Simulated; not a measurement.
# The cost of calculations on AlBH3F

AlBH3F has 6 atoms, and is taken here as neutral and with spin multiplicity 1. A run at the CCSD(T)/def2-TZVPP level (146 basis functions) took 8.5 s, on 2 threads of an Intel Xeon Platinum 8488C (Sapphire Rapids). Every run below took under ten seconds.

Neighbour distances: Al–B 2.21 Å, F–H 0.93 Å, B–H 1.20 to 1.22 Å. No bond of normal length joins HF and AlBH2, which come within 2.04 Å. Single points, computed with an electronic-structure code. Settings: def2-TZVPP (146 functions). Each one ran with 2 threads of an Intel Xeon Platinum 8488C (Sapphire Rapids).
- PBE-D4: 0.95 s; energy −368.60966 hartree
- r²SCAN-D4: 1.6 s; energy −368.79082 hartree
- B3LYP-D4: 1.1 s; energy −368.92754 hartree
- PBE0-D4: 1.1 s; energy −368.63866 hartree, HOMO–LUMO gap 2.76 eV
- ωB97M-V: 3.3 s; energy −368.82656 hartree
- CCSD(T) (7 frozen orbitals): 8.5 s; energy −368.23378 hartree, correlation energy −0.47775 hartree

With matching settings and hardware, ωB97M-V took about 2.0 times as long as r²SCAN-D4, and CCSD(T) about 5.2 times.

The CCSD(T) run was launched with `dft run in.yaml --threads 2 --pin off --events-out ev --progress --plain --max-ram 4352MiB`.

Times are wall-clock times, each measured once on a host shared with other jobs, which makes it rough. The program was a development build of December 2026, and later builds may differ in speed. Unless noted, its times include a search for a lower state from other starts. The results hold for the settings shown, and need not be converged.
